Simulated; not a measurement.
# The cost of calculations on C6H4CuF3O3

C6H4CuF3O3 has 17 atoms, and is taken here with a charge of +1 and with spin multiplicity 2. A run at the PBE0-D4/def2-TZVP level (441 basis functions) finished in 8.0 s, on one NVIDIA H100 GPU and 2 threads of an AMD EPYC 7R13 (Zen 3). Every run below took under ten seconds.

Neighbour distances include: Cu–O 1.95 to 1.96 Å, Cu–C 1.78 Å, C–F 1.34 to 1.36 Å, C–O 1.15 to 1.28 Å. Single points, run with an electronic-structure code. Settings: def2-TZVP (441 functions); unrestricted; no search from other starts; density fitting. Each one ran with one NVIDIA H100 GPU and 2 threads of an AMD EPYC 7R13 (Zen 3).

| Method | Energy (hartree) | Wall time | Notes |
| --- | --- | --- | --- |
| PBE-D4 | −2395.84183 | 8.0 s | started from an earlier run |
| CAM-B3LYP-D4 | −2396.69377 | 6.5 s | started from an earlier run |
| PBE0-D4 | −2395.80529 | 8.0 s |  |

No ratio to PBE-D4 is drawn for CAM-B3LYP-D4 or PBE0-D4, because of different settings or a start from an earlier run.

The PBE0-D4 run was launched with `dft run in.yaml --threads 2 --pin off --events-out ev --progress --plain --max-ram 32768MiB --backend cuda --devices 0, --max-vram 18GiB`.

Times are wall-clock times, each measured once on a host shared with other jobs, which makes it rough. Other jobs may have used the GPU too. The times of the program are those of a development build of December 2026. The results hold for the settings shown, and need not be converged.
